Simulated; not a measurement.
# How long does PBE0 take for BNO2F?

BNO2F (SMILES N#[O+].O=BF) has 5 atoms, and is taken here with a charge of +1 and with spin multiplicity 1. A run at the PBE0-D4/def2-TZVPD level (194 basis functions) needed 4.2 s, on 1 thread of an Intel Xeon at 2.7 GHz.

Neighbour distances: N–O 1.07 Å, B–F 1.25 Å, B–O 1.20 Å. No bond of normal length joins NO and BOF, which come within 2.01 Å. Single points, run with an electronic-structure code. Hardware for each run: 1 thread of an Intel Xeon at 2.7 GHz.

| Method | Basis | Energy (hartree) | Wall time |
| --- | --- | --- | --- |
| PBE-D3(BJ)-ATM | def2-TZVPD (194 functions) | −329.38183 | 3.6 s |
| RPBE-D4 | def2-TZVPD (194 functions) | −329.71575 | 3.3 s |
| r²SCAN-D3(BJ) | def2-TZVPD (194 functions) | −329.55792 | 5.4 s |
| HF | def2-TZVPD (194 functions) | −328.15254 | 2.0 s |
| B3LYP | aug-pcseg-1 (115 functions) | −329.52050 | 3.3 s |
| LC-ωPBE | def2-TZVPD (194 functions) | −329.49776 | 4.2 s |
| PBE0-D4 | def2-TZVPD (194 functions) | −329.36248 | 4.2 s |

With matching settings and hardware, r²SCAN-D3(BJ)/def2-TZVPD took about 1.6 times as long as RPBE-D4/def2-TZVPD, and PBE0-D4/def2-TZVPD about 1.3 times. No ratio to RPBE-D4/def2-TZVPD is drawn for B3LYP/aug-pcseg-1, since the runs differ in settings.

The PBE0-D4/def2-TZVPD run was launched with `dft run molecule.yaml --threads 1 --pin off --max-ram 2610MiB --events-out events.jsonl --progress --plain --runs-dir runs`.

Times are wall-clock times, each measured once on a shared host, where other jobs can slow it. The program was a development build of December 2026, and later builds may differ in speed. Unless noted, its times include a search for a lower state from other starts. The results hold for the settings shown, and need not be converged.
